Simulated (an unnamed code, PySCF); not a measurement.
# C4H13PSi at 4 levels of theory: results, times and hardware

C4H13PSi (SMILES C[Si](C)(C)CP) has 19 atoms, and is taken here as neutral and with spin multiplicity 1. A run at the CCSD(T)/def2-SVP level (157 basis functions) took 26 s in the unnamed code, on 4 threads of an Arm Neoverse V2.

Neighbour distances: C–P 1.88 Å, Si–C 1.89 to 1.90 Å, P–H 1.43 Å, C–H 1.10 Å. Single points, computed with the unnamed code. Hardware for each run: 4 threads of an Arm Neoverse V2.
- MP2 (def2-TZVPP, 390 functions; 14 frozen orbitals): 8.7 s; energy −789.82772 hartree, correlation energy −0.99934 hartree
- CCSD(T) (def2-SVP, 157 functions; 14 frozen orbitals): 26 s; energy −789.35817 hartree, correlation energy −0.92634 hartree

No ratio is drawn from the two times, since the runs differ in settings.

Another geometry was used too. Neighbour distances: C–P 1.85 Å, Si–C 1.91 to 1.92 Å, P–H 1.39 to 1.40 Å, C–H 1.08 to 1.09 Å. NMR calculation with field gradients, computed with PySCF 2.14.0 (with in-house routines). Settings: pcSseg-1 (181 functions); density fitting; PBE0. Result: mean C shielding 187.9 ppm, mean H shielding 31.13 ppm, HOMO–LUMO gap 7.76 eV.

Another geometry was used too. Neighbour distances: C–P 1.85 Å, Si–C 1.91 to 1.92 Å, P–H 1.40 Å, C–H 1.09 Å. Single point, computed with the unnamed code. Settings: def2-SVP (157 functions); no search from other starts. r²SCAN-D4 took 1.9 s on 4 threads of an Arm Neoverse V2. Result: energy −790.65923 hartree.

The CCSD(T)/def2-SVP run was launched with `dft run input.yaml --threads 4 --pin off --max-ram 7830MiB --events-out events.jsonl --progress --plain --runs-dir runs`.

Times are wall-clock times, each measured once on a host shared with other jobs, which makes it rough. The unnamed code was a development build of December 2026, and later builds may differ in speed. Unless noted, its times include a search for a lower state from other starts. Results belong to these settings; their convergence is not shown here.
